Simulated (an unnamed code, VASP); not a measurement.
How long does r²SCAN take for Zr9Ti8N8O15?

The system is an interface cell of composition Zr9Ti8N8O15. A relaxation of the atoms at the r²SCAN+rVV10 level (40 atoms, 9×9×1 k mesh) needed 29 s in the unnamed code, on one NVIDIA H100 GPU and 4 threads of an AMD EPYC 7R13 (Zen 3).

Starting cell: 40 atoms, edges of 6.220, 6.220 and 24.477 Å, angles of 90°, 90° and 120°. Relaxation of the atoms, computed with the unnamed code. Settings: plane waves to 500 eV with PAW (an earlier set); a 9×9×1 k mesh; no spin polarisation. r²SCAN+rVV10 took 29 s on one NVIDIA H100 GPU and 4 threads of an AMD EPYC 7R13 (Zen 3). Result: no gap.

Another structure of this composition: 40 atoms, edges of 6.203, 6.203 and 25.140 Å, angles of 90°, 90° and 120°. Single point with forces and stress, run with VASP 6.6.1. Settings: plane waves to 520 eV with PAW (N, O, Ti_sv, Zr_sv); a 4×4×1 k mesh; no spin polarisation; PBEsol. Result: no gap, largest force 0.042 eV/Å.

Each time is the wall time of a single run on a host shared with other jobs, which makes it rough. Other jobs may have used the GPU too. The unnamed code was a development build of December 2026, and later builds may differ in speed. Results belong to these settings; their convergence is not shown here.
